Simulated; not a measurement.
# C12H16S2V: results and run times by method

C12H16S2V has 31 atoms, and is taken here as neutral and with spin multiplicity 2. A run at the RPA@PBE/def2-SVP level (315 basis functions) took 6.5 s, on one NVIDIA H100 GPU and 2 threads of an AMD EPYC 7R13 (Zen 3), building on an earlier run. Every run below took under ten seconds.

Neighbour distances include: V–S 2.41 to 2.43 Å, V–C 2.29 to 2.33 Å, C–S 1.81 to 1.82 Å, C–C 1.41 to 1.43 Å. Single points, run with an electronic-structure code. Settings: unrestricted; no search from other starts; started from an earlier run. Each one ran with one NVIDIA H100 GPU and 2 threads of an AMD EPYC 7R13 (Zen 3).

| Method | Basis | Energy (hartree) | Correlation energy (hartree) | Wall time | Notes |
| --- | --- | --- | --- | --- | --- |
| PBE-D4 | def2-SVP (315 functions) | −2205.53555 | – | 5.5 s |  |
| r²SCAN-D4 | def2-TZVP (587 functions) | −2207.22729 | – | 7.0 s | density fitting |
| PBE0-D4 | def2-SVP (315 functions) | −2205.64813 | – | 5.5 s |  |
| PBE-QIDH | def2-TZVP (587 functions) | −2206.11957 | – | 8.0 s | 27 frozen orbitals; density fitting |
| MP2 | def2-SVP (315 functions) | −2203.20132 | −2.30647 | 7.5 s | 27 frozen orbitals |
| RPA@PBE | def2-SVP (315 functions) | −2204.38758 | −3.68042 | 6.5 s | 27 frozen orbitals |

No ratio to PBE-D4/def2-SVP is drawn for the higher levels, because of different settings or a start from an earlier run. ⟨S²⟩ of the unrestricted determinant reaches 1.45, against 0.75 for a pure spin state. A busy host probably lengthened these runs.

The RPA@PBE/def2-SVP run was launched with `dft run in.yaml --threads 2 --pin off --events-out ev --progress --plain --max-ram 22528MiB --backend cuda --devices 0, --max-vram 18GiB`.

Each time is the wall time of a single run on a shared host, where other jobs can slow it. Other jobs may have used the GPU too. The program was a development build of December 2026, and later builds may differ in speed. Results belong to these settings; their convergence is not shown here.
